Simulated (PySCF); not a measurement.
# BPH5Br: results and run times by method

BPH5Br (SMILES [PH3+][BH2-]Br) has 8 atoms, and is taken here as neutral and with spin multiplicity 1. A run at the G₀W₀@r2SCAN/def2-TZVP level (146 basis functions) finished in 76 s in PySCF, on 1 thread of an Arm Neoverse V1.

Neighbour distances: B–Br 2.02 Å, B–P 1.95 Å, P–H 1.41 to 1.42 Å, B–H 1.21 Å. NMR calculations, run with PySCF 2.14.0 (with in-house routines). Settings: pcSseg-2 (212 functions); density fitting. Hardware for each run: 1 thread of an Arm Neoverse V1.

| Method | Mean H shielding (ppm) | HOMO–LUMO gap (eV) | Wall time |
| --- | --- | --- | --- |
| KT3 | 27.52 | 4.94 | 21 s |
| PBE | 27.24 | 4.90 | 21 s |
| B3LYP | 27.59 | 6.49 | 14 s |
| CAM-B3LYP | 27.59 | 9.14 | 21 s |
| PBE0 | 27.42 | 6.99 | 14 s |

With matching settings and hardware, PBE0 took about 0.67 times as long as PBE. A ratio under one can come from fewer iterations or a quieter host.

Another geometry was used too. Neighbour distances: B–Br 2.00 Å, B–P 1.92 Å, P–H 1.38 to 1.40 Å, B–H 1.18 Å. Single points, computed with PySCF 2.14.0. Hardware for each run: 1 thread of an Arm Neoverse V1.

| Method | Basis | Energy (hartree) | Correlation energy (hartree) | HOMO–LUMO gap (eV) | Wall time | Notes |
| --- | --- | --- | --- | --- | --- | --- |
| MP2 | 6-311G** (118 functions) | −2941.24533 | −0.52458 | – | 4.8 s | 15 frozen orbitals |
| G₀W₀@r2SCAN | def2-TZVP (146 functions) | – | – | 11.12 | 76 s |  |

No cost ratio is given, since the runs differ in settings. The GW gap is that between quasiparticle levels.

The G₀W₀@r2SCAN/def2-TZVP run was launched with `OMP_NUM_THREADS=1 python input.py`.

Each time is the wall time of a single run on a shared host, where other jobs can slow it. Results belong to these settings; their convergence is not shown here.
